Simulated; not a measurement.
How long does r²SCAN take for C2H4Li?

C2H4Li has 7 atoms, and is taken here with a charge of −1 and with spin multiplicity 1. A run at the r²SCAN-D4/def2-SVPD level (84 basis functions) took 1.1 s, on 2 threads of an Arm Neoverse V1. Every run below took under ten seconds.

Neighbour distances: C–C 1.25 Å, Li–C 2.15 Å, C–H 1.07 to 1.21 Å, Li–H 1.46 to 1.97 Å. No bond of normal length joins C2H3Li and H, which come within 1.33 Å. Single points, run with an electronic-structure code. Hardware for each run: 2 threads of an Arm Neoverse V1.

Method     Basis                     Energy (hartree)  Wall time  Notes
r²SCAN-D4  def2-SVPD (84 functions)  −85.84268         1.1 s      no search from other starts
HF         STO-3G (19 functions)     −84.10459         0.08 s

No ratio is drawn from the two times, since the runs differ in settings.

The r²SCAN-D4/def2-SVPD run was launched with:
    dft run input.yaml --threads 2 --pin off --max-ram 4350MiB --events-out events.jsonl --progress --plain --runs-dir runs

Each time is the wall time of a single run on a shared host, where other jobs can slow it. The times of the program are those of a development build of December 2026. Unless noted, its times include a search for a lower state from other starts. Results belong to these settings; their convergence is not shown here.
